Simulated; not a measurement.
# The cost of calculations on CH2Cl2Si

CH2Cl2Si has 6 atoms, and is taken here as neutral and with spin multiplicity 1. A run at the CCSD(T)/def2-TZVPP level (185 basis functions) finished in 37 s, on 2 threads of an Arm Neoverse V2.

Neighbour distances include: Si–Cl 2.53 Å, C–Cl 1.81 Å, Si–C 1.71 Å, Cl–H 1.28 Å. No bond of normal length joins CHClSi and HCl, which come within 2.99 Å. Single points, run with an electronic-structure code. Settings: def2-TZVPP (185 functions). Each run used 2 threads of an Arm Neoverse V2.
- PBE-D4: 1.8 s; energy −1248.59387 hartree
- r²SCAN-D4: 3.7 s; energy −1249.04568 hartree
- B3LYP-D4: 2.3 s; energy −1249.22125 hartree
- PBE0-D4: 2.6 s; energy −1248.68983 hartree, HOMO–LUMO gap 4.03 eV
- ωB97M-V: 7.5 s; energy −1249.08108 hartree
- CCSD(T) (16 frozen orbitals): 37 s; energy −1247.65236 hartree, correlation energy −0.73995 hartree

On like hardware and at like settings, r²SCAN-D4 took about 2.1 times as long as PBE-D4, ωB97M-V about 4.3 times and CCSD(T) about 21 times.

The CCSD(T) run was launched with `dft run in.yaml --threads 2 --pin off --events-out ev --progress --plain --max-ram 4352MiB`.

Each time is the wall time of a single run on a host shared with other jobs, which makes it rough. The times of the program are those of a development build of December 2026. Unless noted, its times include a search for a lower state from other starts. Results belong to these settings; their convergence is not shown here.
